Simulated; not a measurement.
# The cost of calculations on Zr6Ir7Al16

The system is a periodic cell of composition Zr6Ir7Al16. A run at the r²SCAN level (29 atoms, 5×5×5 k mesh) finished in 2.1 min, on 1 thread of an Arm Neoverse V2. Every run below took under five minutes.

Cell: 29 atoms, space group Fm-3m, edges of 8.689 Å, angles of 60°, 16.00 Å³ per atom. Single points with forces and stress, run with an electronic-structure code. Settings: no spin polarisation.

| Method | Basis | k mesh | Gap (eV) | Pressure (GPa) | Largest force (eV/Å) | Wall time | Hardware | Notes |
| --- | --- | --- | --- | --- | --- | --- | --- | --- |
| PBE | PAW, 420 eV | 4×4×4 | none | 2.4 | 0.180 | 25 s | 1 thread, Intel Xeon Platinum 8488C (Sapphire Rapids) |  |
| r²SCAN | PAW, 500 eV | 5×5×5 | none | 0.0 | 0.009 | 2.1 min | 1 thread, Arm Neoverse V2 | also populations and field gradients |

No cost ratio is given, since the runs differ in hardware and settings.

The r²SCAN run was launched with `dft run input.yaml --threads 1 --pin off --max-ram 2560MiB --backend cpu --events-out ev --progress --plain --runs-dir out`.

Times are wall-clock times, each measured once on a shared host, where other jobs can slow it. The program was a development build of December 2026, and later builds may differ in speed. The results hold for the settings shown, and need not be converged.
